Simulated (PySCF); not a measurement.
# C4H7NSi at 5 levels of theory: results, times and hardware

C4H7NSi (SMILES CC#CC=N[SiH3]) has 13 atoms, and is taken here as neutral and with spin multiplicity 1. An NMR calculation at the B3LYP/pcSseg-1 level (144 basis functions) took 11 s in PySCF, on 1 thread of an Intel Xeon Platinum 8488C (Sapphire Rapids). Every run below took under a minute.

Neighbour distances include: Si–N 1.75 Å, C–N 1.27 Å, C–C 1.22 to 1.45 Å, Si–H 1.49 to 1.50 Å. NMR calculations, run with PySCF 2.14.0 (with in-house routines). Settings: pcSseg-1 (144 functions); density fitting. Each one ran with 1 thread of an Intel Xeon Platinum 8488C (Sapphire Rapids).

| Method | Mean C shielding (ppm) | Mean H shielding (ppm) | HOMO–LUMO gap (eV) | Wall time |
| --- | --- | --- | --- | --- |
| OPBE | 101.0 | 26.94 | 3.31 | 17 s |
| PBE | 93.3 | 26.90 | 3.25 | 17 s |
| B3LYP | 92.7 | 27.22 | 5.20 | 11 s |
| CAM-B3LYP | 94.8 | 27.23 | 8.20 | 16 s |
| PBE0 | 97.1 | 27.06 | 5.64 | 12 s |

On like hardware and at like settings, PBE0 took about 0.67 times as long as PBE. A ratio under one can come from fewer iterations or a quieter host.

Each time is the wall time of a single run on a shared host, where other jobs can slow it. Results belong to these settings; their convergence is not shown here.
